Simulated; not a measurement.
# What HF and r²SCAN cost for CH2Cl2Si2

CH2Cl2Si2 (SMILES C#[Si][SiH](Cl)Cl) has 7 atoms, and is taken here as neutral and with spin multiplicity 1. A run at the r²SCAN-D4/def2-SVP level (96 basis functions) finished in 4.2 s, on 1 thread of an Arm Neoverse V2. Every run below took under ten seconds.

Neighbour distances include: Si–Cl 2.06 Å, Si–Si 2.28 Å, Si–C 1.70 Å, Si–H 1.47 Å. Single points, run with an electronic-structure code. Each run used 1 thread of an Arm Neoverse V2.

| Method | Basis | Energy (hartree) | HOMO–LUMO gap (eV) | Wall time | Notes |
| --- | --- | --- | --- | --- | --- |
| r²SCAN-D4 | def2-SVP (96 functions) | −1538.00963 | 2.58 | 4.2 s | no search from other starts |
| HF | STO-3G (43 functions) | −1518.80858 | – | 0.36 s |  |

No cost ratio is given, since the runs differ in settings.

The r²SCAN-D4/def2-SVP run was launched with `dft run input.yaml --threads 1 --pin off --max-ram 2610MiB --events-out events.jsonl --progress --plain --runs-dir runs`.

Each time is the wall time of a single run on a host shared with other jobs, which makes it rough. The program was a development build of December 2026, and later builds may differ in speed. Unless noted, its times include a search for a lower state from other starts. The results hold for the settings shown, and need not be converged.
